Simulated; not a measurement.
How long does CCSD(T) take for BeGeH2?

BeGeH2 has 4 atoms, and is taken here with a charge of +1 and with spin multiplicity 2. A run at the CCSD(T)/def2-QZVPP level (185 basis functions) took 29 min, on 1 thread of an Arm Neoverse V1.

Neighbour distances: Be–Ge 2.16 Å, Ge–H 1.54 Å. Single points, computed with an electronic-structure code. Settings: def2-QZVPP (185 functions). Hardware for each run: 1 thread of an Arm Neoverse V1.

Method   Energy (hartree)  Correlation energy (hartree)  Wall time  Notes
BLYP     −2092.66866       –                             34 s       unrestricted
PBE      −2092.26189       –                             24 s       unrestricted
B97M-V   −2092.24318       –                             70 s       unrestricted
r²SCAN   −2092.58910       –                             41 s       unrestricted
HF       −2090.87282       –                             25 s       unrestricted
B3LYP    −2092.66707       –                             31 s       unrestricted
PBE0     −2092.31809       –                             31 s       unrestricted
ωB97M-V  −2092.47235       –                             65 s       unrestricted
B2PLYP   −2092.17246       –                             50 s       15 frozen orbitals; unrestricted
CCSD(T)  −2091.01370       −0.15769                      29 min     15 frozen orbitals; restricted open-shell

No ratio to PBE is drawn for the higher levels, because of different settings or searches for a lower state.

The CCSD(T) run was launched with:
    dft run in.yaml --threads 1 --pin off --events-out ev --progress --plain --max-ram 2393MiB

Each time is the wall time of a single run on a shared host, where other jobs can slow it. The program was a development build of December 2026, and later builds may differ in speed. Unless noted, its times include a search for a lower state from other starts. Results belong to these settings; their convergence is not shown here.
